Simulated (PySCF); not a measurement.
# What PBE and B3LYP cost for CH6GeNOP

CH6GeNOP (SMILES O=C[NH][GeH2][PH2]) has 11 atoms, and is taken here as neutral and with spin multiplicity 1. An NMR calculation at the B3LYP/pcSseg-2 level (298 basis functions) needed 36 s in PySCF, on 1 thread of an Arm Neoverse V2.

Neighbour distances include: Ge–P 2.32 Å, Ge–N 1.87 Å, C–O 1.21 Å, C–N 1.35 Å. NMR calculations, computed with PySCF 2.14.0 (with in-house routines). Settings: pcSseg-2 (298 functions); density fitting. Each one ran with 1 thread of an Arm Neoverse V2.
- BLYP: 48 s; mean C shielding 8.0 ppm, mean H shielding 26.58 ppm, HOMO–LUMO gap 5.07 eV
- PBE: 49 s; mean C shielding 12.7 ppm, mean H shielding 26.35 ppm, HOMO–LUMO gap 5.07 eV
- B3LYP: 36 s; mean C shielding 7.9 ppm, mean H shielding 26.70 ppm, HOMO–LUMO gap 6.82 eV
- PBE0: 38 s; mean C shielding 12.5 ppm, mean H shielding 26.55 ppm, HOMO–LUMO gap 7.30 eV
- WP04: 38 s; mean C shielding 0.8 ppm, mean H shielding 27.21 ppm, HOMO–LUMO gap 6.47 eV

At the same numerical settings on the same kind of machine, PBE0 took about 0.76 times as long as PBE. A ratio under one can come from fewer iterations or a quieter host.

Times are wall-clock times, each measured once on a host shared with other jobs, which makes it rough. The results hold for the settings shown, and need not be converged.
